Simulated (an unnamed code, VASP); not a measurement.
# AgTlI2 at 5 levels of theory: results, times and hardware

The system is a crystal of composition AgTlI2. A run at the HSE06 level (8 atoms, 4×4×4 k mesh) took 2.3 min in the unnamed code, on one NVIDIA H100 GPU and 2 threads of an AMD EPYC 7R13 (Zen 3).

Cell: 8 atoms, space group I4/mcm, edges of 7.001 Å, angles of 107.5°, 107.5° and 113.5°, 32.90 Å³ per atom. Single points with forces, stress and bands on a path, run with the unnamed code. Settings: a 4×4×4 k mesh; no spin polarisation.

| Method | Basis | Gap (eV) | Pressure (GPa) | Largest force (eV/Å) | Wall time | Hardware |
| --- | --- | --- | --- | --- | --- | --- |
| PBE | PAW, 420 eV | 1.43 | 1.6 | 0.002 | 18 s | 2 threads, AMD EPYC 7R13 (Zen 3) |
| r²SCAN | PAW, 500 eV | 1.81 | 1.1 | 0.001 | 16 s | 2 threads, AMD EPYC 7R13 (Zen 3) |
| HSE06 | PAW, 420 eV | 2.03 | 1.4 | 0.007 | 2.3 min | 1 × NVIDIA H100 + 2 threads, AMD EPYC 7R13 (Zen 3) |
| PBE0 | PAW, 420 eV | 2.65 | 1.3 | 0.005 | 2.5 min | 1 × NVIDIA H100 + 2 threads, AMD EPYC 7R13 (Zen 3) |

No ratio to PBE is drawn for r²SCAN, HSE06 or PBE0, since the runs differ in hardware or settings. The gap is 0.60 eV wider with HSE06 than with PBE.

Starting cell: 8 atoms, space group I4/mcm, edges of 7.022 Å, angles of 107.3°, 107.3° and 114°, 33.16 Å³ per atom. Relaxations of cell and atoms, computed with VASP 6.6.1. Settings: no spin polarisation.

| Method | Basis | k mesh | Relaxed volume (Å³/atom) | Gap (eV) |
| --- | --- | --- | --- | --- |
| LDA | PAW (Ag, I, Tl_d), 500 eV | 3×3×3 shifted | 30.26 | 1.00 |
| r²SCAN | PAW (Ag, I, Tl_d), 550 eV | 3×3×3 | 34.32 | 2.31 |

Each step of the r²SCAN (VASP) run was launched with `mpirun -np 1 vasp_std > vasp.out`.

Each time is the wall time of a single run on a host shared with other jobs, which makes it rough. Other jobs may have used the GPU too. The unnamed code was a development build of December 2026, and later builds may differ in speed. Gaps are read on the k mesh, which can miss the band edges. The results hold for the settings shown, and need not be converged.
